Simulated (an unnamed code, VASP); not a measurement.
# K8LiNb7O24: results and run times by method

The system is a supercell of composition K8LiNb7O24. A run at the r²SCAN level (40 atoms, 1×1×1 shifted k mesh) needed 78 min in VASP, with 1 MPI rank on an Intel Xeon Platinum 8488C (Sapphire Rapids).

Cell: 40 atoms, edges of 7.973 Å, angles of 90°, 12.67 Å³ per atom. Single points with forces and stress, computed with VASP 6.6.1. Settings: a 1×1×1 shifted k mesh; no spin polarisation; symmetry off. Each one ran with 1 MPI rank on an Intel Xeon Platinum 8488C (Sapphire Rapids).
- PBEsol (plane waves to 650 eV with PAW (K_sv, Li_sv, Nb_sv, O)): 26 min; gap 0.13 eV, pressure 7.2 GPa, largest force 0.282 eV/Å
- r²SCAN (plane waves to 720 eV with PAW (K_sv, Li_sv, Nb_sv, O)): 78 min; gap 0.15 eV, pressure 9.1 GPa, largest force 0.382 eV/Å

No cost ratio is given, since the runs differ in settings. The time of r²SCAN includes a first step with PBE, which took 23 min.

Cell: 40 atoms, edges of 7.973 Å, angles of 90°, 12.67 Å³ per atom. Its atoms' positions may differ from those above. Single point with forces, populations and analysis of states, run with the unnamed code. Settings: plane waves to 500 eV with PAW; a 1×1×1 shifted k mesh; no spin polarisation; symmetry off. r²SCAN result: gap 2.64 eV, largest force 0.235 eV/Å.

Each step of the r²SCAN (VASP) run was launched with `mpirun -np 1 vasp_std > vasp.out`.

Times are wall-clock times, each measured once on a host shared with other jobs, which makes it rough. The unnamed code was a development build of December 2026. Gaps lie between the cell's highest filled and lowest empty level on the k mesh. The 1×1×1 mesh is coarse, and a denser one would cost more. The results hold for the settings shown, and need not be converged.
